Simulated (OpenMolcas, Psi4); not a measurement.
# The cost of calculations on CH6AlFSi

CH6AlFSi (SMILES C[SiH2][AlH][F]) has 10 atoms, and is taken here as neutral and with spin multiplicity 3, which need not be its ground state. A run at the CCSD(T)/6-31G* level (76 basis functions) needed 85 s in Psi4, on 1 thread of an Intel Xeon Platinum 8259CL (Cascade Lake). Every run below took under ten minutes.

Neighbour distances include: Al–Si 2.45 Å, Al–F 1.66 Å, Si–C 1.88 Å, Si–H 1.49 Å. Single points, run with Psi4 1.11. Settings: 6-31G* (76 functions); unrestricted.

| Method | Energy (hartree) | Correlation energy (hartree) | Dipole (D) | Wall time | Hardware | Notes |
| --- | --- | --- | --- | --- | --- | --- |
| PBE | −672.91131 | – | 4.25 | 36 s | 1 thread, Intel Xeon Platinum 8375C (Ice Lake) | also forces |
| r²SCAN | −673.23851 | – | 4.51 | 48 s | 1 thread, Intel Xeon 6975P-C (Granite Rapids) | also forces |
| HF | −671.53496 | – | 5.34 | 2.4 s | 1 thread, Intel Xeon 6975P-C (Granite Rapids) |  |
| B3LYP | −673.40040 | – | 4.51 | 24 s | 1 thread, Intel Xeon 6975P-C (Granite Rapids) | also forces |
| HSE06 | −673.01635 | – | 4.60 | 47 s | 1 thread, Intel Xeon 6975P-C (Granite Rapids) |  |
| ωB97M-V | −673.24418 | – | 4.54 | 5.2 min | 1 thread, Intel Xeon Platinum 8375C (Ice Lake) |  |
| B2PLYP | −672.95616 | – | – | 26 s | 1 thread, Intel Xeon Platinum 8375C (Ice Lake) | 12 frozen orbitals; density fitting for correlation |
| MP2 | −671.95920 | −0.42424 | – | 4.2 s | 1 thread, Intel Xeon 6975P-C (Granite Rapids) | 12 frozen orbitals |
| MP3 | −671.98947 | −0.45451 | – | 6.0 s | 1 thread, Intel Xeon 6975P-C (Granite Rapids) | 12 frozen orbitals |
| CCSD | −672.00643 | −0.47147 | – | 22 s | 1 thread, Intel Xeon 6975P-C (Granite Rapids) | 12 frozen orbitals |
| CCSD(T) | −672.01769 | −0.48272 | – | 85 s | 1 thread, Intel Xeon Platinum 8259CL (Cascade Lake) | 12 frozen orbitals |

With matching settings and hardware, MP3 took about 1.4 times as long as MP2, and CCSD about 5.3 times. No ratio to MP2 is drawn for CCSD(T), since the runs differ in hardware. MP2 gives 88 % of the correlation energy of CCSD(T).

The geometry is the same as above. Single points, computed with OpenMolcas 26.06. Settings: 6-31G* (76 functions). Hardware for each run: 1 thread of an Intel Xeon 6975P-C (Granite Rapids).

| Method | Energy (hartree) | Dipole (D) | Notes |
| --- | --- | --- | --- |
| PBE | −672.91131 | 4.25 | unrestricted |
| r²SCAN | −673.23858 | 4.51 | unrestricted |
| HF | −671.53496 | 5.34 | unrestricted |
| PBE0 | −672.97319 | 4.61 | unrestricted |
| CCSD(T) | −672.01769 | – | 12 frozen orbitals; restricted open-shell |

The CCSD(T) (Psi4) run was launched with `python run.py`.

Each time is the wall time of a single run on a host shared with other jobs, which makes it rough. Results belong to these settings; their convergence is not shown here.
